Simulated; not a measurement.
# How long does PBE0 take for C2H4Na2O?

C2H4Na2O has 9 atoms, and is taken here with a charge of +1 and with spin multiplicity 2. A run at the PBE0-D4/def2-SVP level (92 basis functions) took 4.4 s, on 4 threads of an Intel Xeon at 2.5 GHz (Skylake/Cascade Lake). Every run below took under a minute.

Neighbour distances include: Na–Na 3.81 Å, Na–O 2.19 Å, C–O 1.21 Å, C–C 1.48 Å. Single points, computed with an electronic-structure code. Settings: unrestricted. Hardware for each run: 4 threads of an Intel Xeon at 2.5 GHz (Skylake/Cascade Lake).

| Method | Basis | Energy (hartree) | Wall time | Notes |
| --- | --- | --- | --- | --- |
| LDA | def2-TZVPP | −475.34480 | 4.2 s |  |
| PBE-D4 | def2-TZVPP | −477.91068 | 5.8 s |  |
| r²SCAN-D4 | def2-TZVPP | −478.18026 | 11 s |  |
| B3LYP-D4 | def2-TZVPP | −478.36543 | 9.0 s |  |
| PBE0-D4 | def2-SVP (92 functions) | −477.65920 | 4.4 s |  |
| ωB97M-V | def2-TZVPP | −478.22103 | 26 s |  |
| B2PLYP | def2-TZVPP | −478.06749 | 24 s | 5 frozen orbitals |

No ratio to PBE-D4/def2-TZVPP is drawn for the higher levels, because of different settings or searches for a lower state.

The PBE0-D4/def2-SVP run was launched with `dft run input.yaml --threads 4 --pin off --max-ram 10240MiB --backend cpu --events-out ev --progress --plain --runs-dir out`.

Each time is the wall time of a single run on a host shared with other jobs, which makes it rough. The times of the program are those of a development build of December 2026. Unless noted, its times include a search for a lower state from other starts. Results belong to these settings; their convergence is not shown here.
